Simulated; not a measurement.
# How long does RPA@PBE take for Os3?

Os3 has 3 atoms, and is taken here with a charge of +1 and with spin multiplicity 6, which need not be its ground state. A run at the RPA@PBE/def2-TZVP level (120 basis functions) finished in 6.5 s, on 4 threads of an Arm Neoverse V1, building on an earlier run.

Neighbour distances: Os–Os 2.32 Å. Single points, run with an electronic-structure code. Settings: def2-TZVP (120 functions); unrestricted; no search from other starts; core potential; started from an earlier run. Hardware for each run: 4 threads of an Arm Neoverse V1.

| Method | Energy (hartree) | Correlation energy (hartree) | Wall time | Notes |
| --- | --- | --- | --- | --- |
| PBE-D4 | −271.85445 | – | 6.5 s |  |
| B97M-V | −271.62404 | – | 36 s |  |
| r²SCAN-D4 | −271.82326 | – | 18 s |  |
| HSE06-D4 | −271.63307 | – | 11 s |  |
| LC-ωPBE | −271.62497 | – | 15 s |  |
| r²SCAN0-D4 | −271.59544 | – | 24 s |  |
| B2PLYP | −271.17121 | – | 17 s | no frozen orbitals |
| RPA@PBE | −270.75273 | −1.74611 | 6.5 s | no frozen orbitals |

No ratio to PBE-D4 is drawn for the higher levels, because of a start from an earlier run. ⟨S²⟩ of the unrestricted determinant reaches 9.85, against 8.75 for a pure spin state.

The RPA@PBE run was launched with `dft run in.yaml --threads 4 --pin off --events-out ev --progress --plain --max-ram 3916MiB`.

Each time is the wall time of a single run on a shared host, where other jobs can slow it. The program was a development build of December 2026, and later builds may differ in speed. The results hold for the settings shown, and need not be converged.
